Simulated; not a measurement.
How long does CCSD(T) take for Al2N2H6Cl2?

Al2N2H6Cl2 has 12 atoms, and is taken here with a charge of +1 and with spin multiplicity 2. A run at the CCSD(T)/def2-TZVPP level (314 basis functions) needed 47 s, on one NVIDIA H100 GPU and 2 threads of an AMD EPYC 7R13 (Zen 3).

Neighbour distances include: Al–Cl 2.12 Å, Al–Al 2.80 Å, Al–N 1.94 Å, Al–H 1.58 Å. Single points, run with an electronic-structure code. Settings: unrestricted. Each one ran with one NVIDIA H100 GPU and 2 threads of an AMD EPYC 7R13 (Zen 3).

Method     Basis                       Energy (hartree)  Correlation energy (hartree)  Wall time  Notes
PBE-D4     def2-TZVPP (314 functions)  −1517.64297       –                             18 s
r²SCAN-D4  def2-TZVPP (314 functions)  −1518.25400       –                             20 s
B3LYP-D4   def2-TZVPP (314 functions)  −1518.50822       –                             29 s
PBE0-D4    def2-TZVPP (314 functions)  −1517.75572       –                             20 s
ωB97M-V    def2-TZVPP (314 functions)  −1518.26575       –                             16 s
B2PLYP     def2-TZVPP (314 functions)  −1517.82027       –                             11 s       22 frozen orbitals
MP2        def2-QZVPP (574 functions)  −1516.32152       −1.01514                      32 s       22 frozen orbitals
CCSD(T)    def2-TZVPP (314 functions)  −1516.32183       −1.06121                      47 s       22 frozen orbitals

No ratio to PBE-D4/def2-TZVPP is drawn for the higher levels, because of different settings or searches for a lower state. The T1 diagnostic reaches 0.084, so coupled cluster is less dependable here than usual.

The CCSD(T)/def2-TZVPP run was launched with:
    dft run in.yaml --threads 2 --pin off --events-out ev --progress --plain --max-ram 32768MiB --backend cuda --devices 0, --max-vram 18GiB

Each time is the wall time of a single run on a host shared with other jobs, which makes it rough. Other jobs may have used the GPU too. The program was a development build of December 2026, and later builds may differ in speed. Unless noted, its times include a search for a lower state from other starts. Results belong to these settings; their convergence is not shown here.
